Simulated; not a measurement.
# Ta3 at 7 levels of theory: results, times and hardware

Ta3 has 3 atoms, and is taken here with a charge of −1 and with spin multiplicity 5, which need not be its ground state. A run at the RPA@PBE/def2-TZVPD level (129 basis functions) needed 3.1 s, on 4 threads of an Intel Xeon 6975P-C (Granite Rapids), building on an earlier run.

Neighbour distances: Ta–Ta 2.47 Å. Single points, computed with an electronic-structure code. Settings: def2-TZVPD (129 functions); unrestricted; no search from other starts; core potential; started from an earlier run. Each run used 4 threads of an Intel Xeon 6975P-C (Granite Rapids).

| Method | Energy (hartree) | Correlation energy (hartree) | Wall time | Notes |
| --- | --- | --- | --- | --- |
| BLYP-D4 | −170.83833 | – | 1.6 s |  |
| PBE-D4 | −170.98768 | – | 1.6 s |  |
| r²SCAN-D4 | −170.93050 | – | 8.0 s |  |
| BHLYP-D4 | −170.42091 | – | 6.0 s |  |
| LC-ωPBE | −170.75293 | – | 16 s |  |
| r²SCAN0-D4 | −170.74666 | – | 10 s |  |
| RPA@PBE | −170.28468 | −1.55092 | 3.1 s | no frozen orbitals |

No ratio to PBE-D4 is drawn for the higher levels, because of a start from an earlier run. The highest filled level lies above zero in at least one run, where the extra charge is then held only by the finite basis. ⟨S²⟩ of the unrestricted determinant reaches 6.79, against 6.00 for a pure spin state.

The RPA@PBE run was launched with `dft run in.yaml --threads 4 --pin off --events-out ev --progress --plain --max-ram 3916MiB`.

Times are wall-clock times, each measured once on a shared host, where other jobs can slow it. The times of the program are those of a development build of December 2026. Results belong to these settings; their convergence is not shown here.
